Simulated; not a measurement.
# Timings for CH4AlFS: PBE, CAM-B3LYP and more

CH4AlFS (SMILES FC[S][AlH2]) has 8 atoms, and is taken here as neutral and with spin multiplicity 1. A geometry optimisation at the CAM-B3LYP-D4/def2-SVP level (84 basis functions) needed 26 s, on 2 threads of an Intel Xeon 6975P-C (Granite Rapids). Every run below took under a minute.

Neighbour distances at the start include: Al–S 2.31 Å, C–S 1.85 Å, C–F 1.42 Å, Al–H 1.57 to 1.59 Å. Geometry optimisations, run with an electronic-structure code.
- PBE-D4 (def2-SVP, 84 functions): 8.5 s on 2 threads of an AMD EPYC 9R45 (Zen 5); energy −780.22242 hartree, dipole 2.24 D
- B3LYP-D4 (STO-3G, 32 functions): 34 s on 1 thread of an Arm Neoverse V2; energy −771.77681 hartree, dipole 2.01 D
- CAM-B3LYP-D4 (def2-SVP, 84 functions): 26 s on 2 threads of an Intel Xeon 6975P-C (Granite Rapids); energy −780.65078 hartree, dipole 2.44 D

No ratio to PBE-D4/def2-SVP is drawn for B3LYP-D4/STO-3G or CAM-B3LYP-D4/def2-SVP, since the runs differ in hardware and settings.

The CAM-B3LYP-D4/def2-SVP run was launched with `dft run input.yaml --threads 2 --pin off --max-ram 3072MiB --backend cpu --events-out ev --progress --plain --runs-dir out`.

Times are wall-clock times, each measured once on a shared host, where other jobs can slow it. The program was a development build of December 2026, and later builds may differ in speed. Unless noted, its times include a search for a lower state from other starts. The results hold for the settings shown, and need not be converged.
